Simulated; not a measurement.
# What PBE and HSE06 cost for Zn16HS15

The system is a supercell of composition Zn16HS15 with a charge of +1 per cell. A run at the HSE06 level (32 atoms, 1×1×1 shifted k mesh) took 52 s, on 8 threads of an Arm Neoverse V2, building on an earlier run.

Cell: 32 atoms, edges of 9.429 Å, angles of 109.5°, 20.16 Å³ per atom. Single points with forces, run with an electronic-structure code. Settings: a 1×1×1 shifted k mesh; no spin polarisation. Each run used 8 threads of an Arm Neoverse V2.
- PBE (plane waves to 550 eV with PAW (an earlier set)): 7.5 s; gap 3.35 eV, largest force 0.019 eV/Å
- r²SCAN (plane waves to 500 eV with PAW (an earlier set)): 9.0 s; gap 3.80 eV, largest force 0.072 eV/Å
- HSE06 (plane waves to 420 eV with PAW (an earlier set); started from an earlier run; also populations and analysis of states): 52 s; largest force 0.069 eV/Å

No ratio to PBE is drawn for r²SCAN or HSE06, since the runs differ in settings. At one k point in this cell, the results of HSE06 may be off.

The HSE06 run was launched with `dft run input.yaml --threads 8 --pin off --max-ram 19783MiB --backend cpu --events-out ev --progress --plain --runs-dir out`.

Times are wall-clock times, each measured once on a shared host, where other jobs can slow it. The times of the program are those of a development build of December 2026. Gaps lie between the cell's highest filled and lowest empty level on the k mesh. The 1×1×1 mesh is coarse, and a denser one would cost more. The results hold for the settings shown, and need not be converged.
